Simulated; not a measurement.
# Timings for PH4Br: PBE, CCSD(T) and more

PH4Br (SMILES Br.P) has 6 atoms, and is taken here as neutral and with spin multiplicity 1. A run at the CCSD(T)/def2-TZVPPD level (173 basis functions) finished in 38 s, on 2 threads of an Arm Neoverse V1. Every run below took under a minute.

Neighbour distances: Br–H 1.43 Å, P–H 1.42 Å. No bond of normal length joins HBr and PH3, which come within 2.40 Å. Single points, computed with an electronic-structure code. Each one ran with 2 threads of an Arm Neoverse V1.

| Method | Basis | Energy (hartree) | Correlation energy (hartree) | HOMO–LUMO gap (eV) | Wall time | Notes |
| --- | --- | --- | --- | --- | --- | --- |
| BLYP-D4 | def2-TZVPPD (173 functions) | −2917.93312 | – | – | 2.0 s |  |
| PBE-D4 | def2-TZVPPD (173 functions) | −2917.35839 | – | – | 1.8 s |  |
| B97M-V | def2-TZVPPD (173 functions) | −2917.36185 | – | – | 8.5 s |  |
| r²SCAN-D4 | def2-TZVPPD (173 functions) | −2917.86592 | – | – | 3.5 s |  |
| HF | STO-3G (31 functions) | −2883.85979 | – | – | 0.10 s |  |
| HSE06-D4 | def2-TZVPPD (173 functions) | −2917.47731 | – | – | 2.8 s |  |
| PBE0-D4 | def2-TZVPPD (173 functions) | −2917.48070 | – | 7.90 | 2.5 s |  |
| ωB97M-V | def2-TZVPPD (173 functions) | −2917.72788 | – | – | 8.0 s |  |
| B2PLYP | def2-TZVPPD (173 functions) | −2917.39902 | – | – | 4.3 s | 14 frozen orbitals |
| MP2 | def2-QZVPPD (306 functions) | −2916.33798 | −0.79432 | – | 11 s | 14 frozen orbitals |
| CCSD(T) | def2-TZVPPD (173 functions) | −2916.00387 | −0.51924 | – | 38 s | 14 frozen orbitals |

On like hardware and at like settings, ωB97M-V/def2-TZVPPD took about 4.5 times as long as PBE-D4/def2-TZVPPD, B2PLYP/def2-TZVPPD about 2.4 times and CCSD(T)/def2-TZVPPD about 21 times. No ratio to PBE-D4/def2-TZVPPD is drawn for MP2/def2-QZVPPD, since the runs differ in settings.

The CCSD(T)/def2-TZVPPD run was launched with `dft run in.yaml --threads 2 --pin off --events-out ev --progress --plain --max-ram 5222MiB`.

Each time is the wall time of a single run on a host shared with other jobs, which makes it rough. The program was a development build of December 2026, and later builds may differ in speed. Unless noted, its times include a search for a lower state from other starts. Results belong to these settings; their convergence is not shown here.
